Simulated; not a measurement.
# The cost of calculations on Y4N3

The system is a crystal of composition Y4N3. A run at the r²SCAN level (7 atoms, 12×12×12 k mesh) took 85 s, on 1 thread of an Intel Xeon Platinum 8375C (Ice Lake).

Cell: 7 atoms, space group R-3m, edges of 11.793 Å, angles of 17°, 17.52 Å³ per atom. Single points with forces and stress, run with an electronic-structure code. Settings: a 12×12×12 k mesh; no spin polarisation. Each one ran with 1 thread of an Intel Xeon Platinum 8375C (Ice Lake).

| Method | Basis | Gap (eV) | Pressure (GPa) | Largest force (eV/Å) | Wall time | Notes |
| --- | --- | --- | --- | --- | --- | --- |
| PBE | PAW, 420 eV | none | 0.0 | 0.002 | 2.8 min | also bands on a path, DOS, Bader charges, populations and fields on a grid |
| r²SCAN | PAW, 500 eV | none | −0.6 | 0.096 | 85 s |  |

No cost ratio is given, since the runs differ in settings.

The r²SCAN run was launched with `dft run input.yaml --threads 1 --pin off --max-ram 2560MiB --backend cpu --events-out ev --progress --plain --runs-dir out`.

Times are wall-clock times, each measured once on a shared host, where other jobs can slow it. The program was a development build of December 2026, and later builds may differ in speed. The results hold for the settings shown, and need not be converged.
